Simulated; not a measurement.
CH4FInSe: results and run times by method

CH4FInSe (SMILES C[Se][InH][F]) has 8 atoms, and is taken here as neutral and with spin multiplicity 1. A run at the CCSD(T)/def2-TZVPP level (216 basis functions) needed 3.1 min, on 4 threads of an Arm Neoverse V1.

Neighbour distances include: In–Se 2.47 Å, In–F 1.97 Å, C–Se 1.97 Å, In–H 1.70 Å. Single points, run with an electronic-structure code. Settings: core potential. Each run used 4 threads of an Arm Neoverse V1.

Method     Basis                       Energy (hartree)  Correlation energy (hartree)  HOMO–LUMO gap (eV)  Dipole (D)  Wall time  Notes
LDA        def2-TZVPP (216 functions)  −2727.40388       –                             3.66                –           1.3 s
revPBE-D4  def2-TZVPP (216 functions)  −2731.98738       –                             3.80                –           2.1 s
B97M-V     def2-TZVPP (216 functions)  −2731.69560       –                             4.08                –           10 s
r²SCAN-D4  def2-TZVPP (216 functions)  −2732.16272       –                             4.26                1.36        5.0 s      also forces
HSE06-D4   def2-TZVPP (216 functions)  −2731.73589       –                             4.78                –           3.5 s
LC-ωPBE    def2-TZVPP (216 functions)  −2731.78893       –                             9.95                –           2.8 s
PBE0-D4    def2-TZVPP (216 functions)  −2731.74106       –                             5.53                –           3.0 s
B2PLYP     def2-TZVPP (216 functions)  −2731.48136       –                             –                   –           6.5 s      15 frozen orbitals
MP2        def2-QZVPP (405 functions)  −2730.38229       −1.51695                      –                   –           20 s       15 frozen orbitals
RPA@PBE    def2-TZVPP (216 functions)  −2730.23810       −1.49823                      –                   –           6.5 s      15 frozen orbitals
CCSD(T)    def2-TZVPP (216 functions)  −2729.84556       −1.03588                      –                   –           3.1 min    15 frozen orbitals

On like hardware and at like settings, B2PLYP/def2-TZVPP took about 5.0 times as long as LDA/def2-TZVPP, RPA@PBE/def2-TZVPP about 5.0 times and CCSD(T)/def2-TZVPP about 140 times. No ratio to LDA/def2-TZVPP is drawn for r²SCAN-D4/def2-TZVPP or MP2/def2-QZVPP, since the runs differ in settings.

The CCSD(T)/def2-TZVPP run was launched with:
    dft run in.yaml --threads 4 --pin off --events-out ev --progress --plain --max-ram 10444MiB

Each time is the wall time of a single run on a host shared with other jobs, which makes it rough. The program was a development build of December 2026, and later builds may differ in speed. Unless noted, its times include a search for a lower state from other starts. The results hold for the settings shown, and need not be converged.
